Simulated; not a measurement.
# How long does r²SCAN take for SiHSeOF?

SiHSeOF has 5 atoms, and is taken here as neutral and with spin multiplicity 3, which need not be its ground state. A run at the r²SCAN-D4/def2-SVP level (83 basis functions) finished in 7.2 s, on 1 thread of an Intel Xeon at 2.5 GHz (Skylake/Cascade Lake).

Neighbour distances: Si–F 1.62 Å, Si–O 1.51 Å, Se–H 1.44 Å. No bond of normal length joins SiOF and HSe, which come within 2.54 Å. Single points, computed with an electronic-structure code. Settings: unrestricted. Each run used 1 thread of an Intel Xeon at 2.5 GHz (Skylake/Cascade Lake).

| Method | Basis | Energy (hartree) | Wall time | Notes |
| --- | --- | --- | --- | --- |
| r²SCAN-D4 | def2-SVP (83 functions) | −2866.05094 | 7.2 s | no search from other starts |
| HF | STO-3G (38 functions) | −2831.51922 | 8.7 s |  |

No cost ratio is given, since the runs differ in settings.

The r²SCAN-D4/def2-SVP run was launched with `dft run input.yaml --threads 1 --pin off --max-ram 2610MiB --events-out events.jsonl --progress --plain --runs-dir runs`.

Times are wall-clock times, each measured once on a shared host, where other jobs can slow it. The times of the program are those of a development build of December 2026. Unless noted, its times include a search for a lower state from other starts. Results belong to these settings; their convergence is not shown here.
